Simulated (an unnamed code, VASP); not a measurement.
Timings for CBi: PBE and r²SCAN

The system is a crystal of composition CBi. A run at the r²SCAN level (2 atoms, 8×8×8 k mesh) needed 3.1 min in VASP, with 1 MPI rank on an AMD EPYC (Zen 4).

Starting cell: 2 atoms, space group Pm-3m, edges of 3.246 Å, angles of 90°, 17.10 Å³ per atom. Relaxation of cell and atoms, run with the unnamed code. Settings: plane waves to 420 eV with PAW; an 18×18×18 k mesh; no spin polarisation; PBE. Result: relaxed volume 17.34 Å³/atom, no gap.

Another cell: 2 atoms, space group Pm-3m, edges of 4.044 Å, angles of 90°, 33.07 Å³ per atom. Single point, computed with VASP 6.6.1. Settings: plane waves to 660 eV with PAW (Bi_d, C); an 8×8×8 k mesh; no spin polarisation. r²SCAN took 3.1 min with 1 MPI rank on an AMD EPYC (Zen 4). Result: no gap, pressure −14.4 GPa.

The time of r²SCAN includes a first step with PBE, which took 41 s.

Each step of the r²SCAN run was launched with:
    mpirun -np 1 vasp_std > vasp.out

Times are wall-clock times, each measured once on a shared host, where other jobs can slow it. The unnamed code was a development build of December 2026. Results belong to these settings; their convergence is not shown here.
